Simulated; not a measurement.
# MgSiOCl at 6 levels of theory: results, times and hardware

MgSiOCl has 4 atoms, and is taken here with a charge of +1 and with spin multiplicity 1. A run at the CCSD(T)/def2-TZVPP level (147 basis functions) needed 12 s, on 2 threads of an Arm Neoverse V1. Every run below took under a minute.

Neighbour distances: Si–Cl 2.00 Å, Mg–Si 2.46 Å, Si–O 1.59 Å, Mg–O 1.86 Å. Single points, run with an electronic-structure code. Settings: def2-TZVPP (147 functions). Each one ran with 2 threads of an Arm Neoverse V1.

| Method | Energy (hartree) | Correlation energy (hartree) | HOMO–LUMO gap (eV) | Wall time | Notes |
| --- | --- | --- | --- | --- | --- |
| PBE-D4 | −1024.34142 | – | – | 1.6 s |  |
| r²SCAN-D4 | −1024.75330 | – | – | 4.1 s |  |
| B3LYP-D4 | −1024.92371 | – | – | 2.6 s |  |
| PBE0-D4 | −1024.41216 | – | 3.14 | 2.4 s |  |
| ωB97M-V | −1024.80617 | – | – | 8.5 s |  |
| CCSD(T) | −1023.54915 | −0.75488 | – | 12 s | 12 frozen orbitals |

With matching settings and hardware, r²SCAN-D4 took about 2.5 times as long as PBE-D4, ωB97M-V about 5.3 times and CCSD(T) about 7.2 times.

The CCSD(T) run was launched with `dft run in.yaml --threads 2 --pin off --events-out ev --progress --plain --max-ram 4352MiB`.

Each time is the wall time of a single run on a host shared with other jobs, which makes it rough. The program was a development build of December 2026, and later builds may differ in speed. Unless noted, its times include a search for a lower state from other starts. The results hold for the settings shown, and need not be converged.
